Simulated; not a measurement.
# The cost of calculations on Sc2HgCd

The system is a crystal of composition Sc2HgCd. A relaxation of cell and atoms at the r²SCAN level (4 atoms, 12×12×12 k mesh) finished in 83 s, on 1 thread of an Arm Neoverse V2. Every run below took under five minutes.

Starting cell: 4 atoms, space group Fm-3m, edges of 4.966 Å, angles of 60°, 21.65 Å³ per atom. Relaxations of cell and atoms, run with an electronic-structure code. Settings: a 12×12×12 k mesh; no spin polarisation.
- PBE (plane waves to 420 eV with PAW): 49 s on 1 thread of an Arm Neoverse V1; relaxed volume 22.02 Å³/atom, no gap
- r²SCAN (plane waves to 500 eV with PAW): 83 s on 1 thread of an Arm Neoverse V2; relaxed volume 21.56 Å³/atom, no gap

No ratio is drawn from the two times, since the runs differ in hardware and settings.

The r²SCAN run was launched with `dft run input.yaml --threads 1 --pin off --max-ram 2560MiB --backend cpu --events-out ev --progress --plain --runs-dir out`.

Times are wall-clock times, each measured once on a shared host, where other jobs can slow it. The times of the program are those of a development build of December 2026. Results belong to these settings; their convergence is not shown here.
